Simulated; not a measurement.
How long does r²SCAN take for SiNH2O?

SiNH2O (SMILES N#[SiH].[OH-]) has 5 atoms, and is taken here with a charge of −1 and with spin multiplicity 1. A run at the r²SCAN-D4/def2-SVPD level (83 basis functions) took 5.8 s, on 2 threads of an Intel Xeon at 2.5 GHz (Skylake/Cascade Lake). Every run below took under ten seconds.

Neighbour distances: Si–N 1.57 Å, Si–H 1.46 Å, O–H 0.97 Å. No bond of normal length joins SiNH and HO, which come within 1.70 Å. Single points, computed with an electronic-structure code. Hardware for each run: 2 threads of an Intel Xeon at 2.5 GHz (Skylake/Cascade Lake).

Method     Basis                     Energy (hartree)  Wall time  Notes
r²SCAN-D4  def2-SVPD (83 functions)  −420.30290        5.8 s      no search from other starts
HF         STO-3G (21 functions)     −413.88334        0.89 s

No cost ratio is given, since the runs differ in settings. A busy host probably lengthened the run of r²SCAN-D4/def2-SVPD.

The r²SCAN-D4/def2-SVPD run was launched with:
    dft run input.yaml --threads 2 --pin off --max-ram 4350MiB --events-out events.jsonl --progress --plain --runs-dir runs

Each time is the wall time of a single run on a host shared with other jobs, which makes it rough. The program was a development build of December 2026, and later builds may differ in speed. Unless noted, its times include a search for a lower state from other starts. Results belong to these settings; their convergence is not shown here.
